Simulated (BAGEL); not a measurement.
# C3H4OS at 3 levels of theory: results, times and hardware

C3H4OS (SMILES C#CC[SH]=O) has 9 atoms, and is taken here as neutral and with spin multiplicity 1. A run at the B3LYP/def2-SVP level (94 basis functions) took 13 s in BAGEL, on 1 thread of an Arm Neoverse V1.

Neighbour distances include: S–O 1.46 Å, C–S 1.88 Å, C–C 1.20 to 1.43 Å, S–H 1.42 Å. Single points, run with BAGEL 1.2.2. Settings: def2-SVP (94 functions); density fitting with qzvpp-jkfit. Hardware for each run: 1 thread of an Arm Neoverse V1.

| Method | Energy (hartree) | HOMO–LUMO gap (eV) | Dipole (D) | Wall time |
| --- | --- | --- | --- | --- |
| HF | −587.89113 | 13.76 | 4.00 | 2.4 s |
| B3LYP | −589.73798 | 6.30 | 3.19 | 13 s |
| PBE0 | −589.36034 | 6.76 | 3.25 | 14 s |

No ratio to HF is drawn for B3LYP or PBE0, because of a very short run.

The B3LYP run was launched with `BAGEL_NUM_THREADS=1 BAGEL input.json > input.out`.

Times are wall-clock times, each measured once on a host shared with other jobs, which makes it rough. The results hold for the settings shown, and need not be converged.
